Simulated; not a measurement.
# BGeHClF: results and run times by method

BGeHClF (SMILES F[BH][Ge][Cl]) has 5 atoms, and is taken here as neutral and with spin multiplicity 3, which need not be its ground state. A run at the r²SCAN-D4/def2-SVP level (83 basis functions) needed 10 s, on 1 thread of an AMD EPYC (Zen 3).

Neighbour distances: Ge–Cl 2.15 Å, B–Ge 2.04 Å, B–F 1.33 Å, B–H 1.16 Å. Single points, run with an electronic-structure code. Settings: unrestricted. Hardware for each run: 1 thread of an AMD EPYC (Zen 3).

| Method | Basis | Energy (hartree) | Wall time | Notes |
| --- | --- | --- | --- | --- |
| r²SCAN-D4 | def2-SVP (83 functions) | −2661.92665 | 10 s | no search from other starts |
| HF | STO-3G (38 functions) | −2629.36547 | 1.8 s |  |

No ratio is drawn from the two times, since the runs differ in settings.

The r²SCAN-D4/def2-SVP run was launched with `dft run input.yaml --threads 1 --pin off --max-ram 2610MiB --events-out events.jsonl --progress --plain --runs-dir runs`.

Each time is the wall time of a single run on a host shared with other jobs, which makes it rough. The times of the program are those of a development build of December 2026. Unless noted, its times include a search for a lower state from other starts. Results belong to these settings; their convergence is not shown here.
